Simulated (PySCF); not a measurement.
# The cost of calculations on C3H5ClOSi

C3H5ClOSi (SMILES O=C[SiH]1CC1Cl) has 11 atoms, and is taken here as neutral and with spin multiplicity 1. An NMR calculation at the B3LYP/pcSseg-2 level (300 basis functions) needed 51 s in PySCF, on 1 thread of an Arm Neoverse V1. Every run below took under five minutes.

Neighbour distances include: C–Cl 1.76 Å, Si–C 1.87 to 1.91 Å, C–O 1.21 Å, C–C 1.52 Å. NMR calculations, run with PySCF 2.14.0 (with in-house routines). Settings: pcSseg-2 (300 functions); density fitting. Hardware for each run: 1 thread of an Arm Neoverse V1.

| Method | Mean C shielding (ppm) | Mean H shielding (ppm) | HOMO–LUMO gap (eV) | Wall time |
| --- | --- | --- | --- | --- |
| B97-D | 79.3 | 26.83 | 2.81 | 60 s |
| PBE | 76.3 | 26.53 | 2.71 | 59 s |
| B3LYP | 78.1 | 26.93 | 4.44 | 51 s |
| B97-2 | 84.9 | 26.91 | 4.58 | 55 s |
| PBE0 | 83.7 | 26.76 | 4.87 | 45 s |

With matching settings and hardware, PBE0 took about 0.76 times as long as PBE. A ratio under one can come from fewer iterations or a quieter host.

Each time is the wall time of a single run on a host shared with other jobs, which makes it rough. Results belong to these settings; their convergence is not shown here.
